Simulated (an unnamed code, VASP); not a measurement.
The cost of calculations on MgSb

The system is a crystal of composition MgSb.

Cell: 2 atoms, space group Fm-3m, edges of 4.209 Å, angles of 60°, 26.35 Å³ per atom. Single points, run with VASP 6.6.1. Settings: plane waves to 520 eV with PAW (Mg, Sb); no spin polarisation.

Method  k mesh    Gap (eV)  Pressure (GPa)  Wall time  Hardware                                         Notes
PBE     8×8×8     none      −0.1            9.4 s      1 MPI rank, AMD EPYC 9R45 (Zen 5)                also fields on a grid
revPBE  6×6×6     none      0.8             3.8 s      1 MPI rank, Intel Xeon 6975P-C (Granite Rapids)
r²SCAN  6×6×6     none      −0.9            14 s       1 MPI rank, Intel Xeon 6975P-C (Granite Rapids)
r²SCAN  16×16×16  none      −1.0            1.7 min    1 MPI rank, Intel Xeon 6975P-C (Granite Rapids)  also fields on a grid

On like hardware and at like settings, r²SCAN (6×6×6 mesh) took about 3.7 times as long as revPBE. No ratio to revPBE is drawn for r²SCAN (16×16×16 mesh), since the runs differ in settings. The times of r²SCAN (6×6×6 mesh) and r²SCAN (16×16×16 mesh) include a first step with PBE, which took 3.7 s and 18 s.

Another cell: 2 atoms, space group Fm-3m, edges of 3.907 Å, angles of 60°, 21.08 Å³ per atom. Single point with forces, stress, fields on a grid and field gradients, run with the unnamed code. Settings: plane waves to 420 eV with PAW; a 4×4×4 k mesh; no spin polarisation; HSE06-D4. Result: no gap, pressure 11.8 GPa.

The HSE06-D4 run was launched with:
    dft run input.yaml --threads 2 --pin off --max-ram 5632MiB --backend cpu --events-out ev --progress --plain --runs-dir out

Times are wall-clock times, each measured once on a host shared with other jobs, which makes it rough. The unnamed code was a development build of December 2026. The 4×4×4 mesh is coarse. The results hold for the settings shown, and need not be converged.
